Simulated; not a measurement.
# C3H6AlBr: results and run times by method

C3H6AlBr has 11 atoms, and is taken here as neutral and with spin multiplicity 1. A run at the CCSD(T)/def2-TZVPP level (267 basis functions) needed 6.1 min, on 4 threads of an Arm Neoverse V1. Every run below took under ten minutes.

Neighbour distances include: Al–Br 2.54 Å, C–Br 2.05 Å, Al–C 1.90 to 1.94 Å, C–C 1.52 to 1.54 Å. Single points, computed with an electronic-structure code. Hardware for each run: 4 threads of an Arm Neoverse V1.

| Method | Basis | Energy (hartree) | Correlation energy (hartree) | HOMO–LUMO gap (eV) | Dipole (D) | Wall time | Notes |
| --- | --- | --- | --- | --- | --- | --- | --- |
| PBE-D4 | def2-TZVPP (267 functions) | −2933.82559 | – | 3.23 | 0.80 | 4.1 s | also forces |
| r²SCAN-D4 | def2-TZVPP (267 functions) | −2934.39067 | – | 3.70 | 0.93 | 8.5 s | also forces |
| B3LYP-D4 | def2-TZVPP (267 functions) | −2934.57052 | – | 4.94 | 0.94 | 8.5 s | also forces |
| PBE0-D4 | def2-TZVPP (267 functions) | −2933.95308 | – | 5.35 | – | 5.5 s |  |
| ωB97X-V | def2-TZVPP (267 functions) | −2934.19245 | – | 9.69 | – | 14 s |  |
| B2PLYP | def2-TZVPP (267 functions) | −2933.88725 | – | – | – | 10 s | 17 frozen orbitals |
| MP2 | def2-QZVPP (510 functions) | −2932.69236 | −1.22521 | – | – | 41 s | 17 frozen orbitals |
| CCSD(T) | def2-TZVPP (267 functions) | −2932.35142 | −0.94590 | – | – | 6.1 min | 17 frozen orbitals |

With matching settings and hardware, r²SCAN-D4/def2-TZVPP took about 2.1 times as long as PBE-D4/def2-TZVPP, and B3LYP-D4/def2-TZVPP about 2.1 times. No ratio to PBE-D4/def2-TZVPP is drawn for the other higher levels, since the runs differ in settings.

The CCSD(T)/def2-TZVPP run was launched with `dft run in.yaml --threads 4 --pin off --events-out ev --progress --plain --max-ram 10444MiB`.

Times are wall-clock times, each measured once on a shared host, where other jobs can slow it. The program was a development build of December 2026, and later builds may differ in speed. Unless noted, its times include a search for a lower state from other starts. The results hold for the settings shown, and need not be converged.
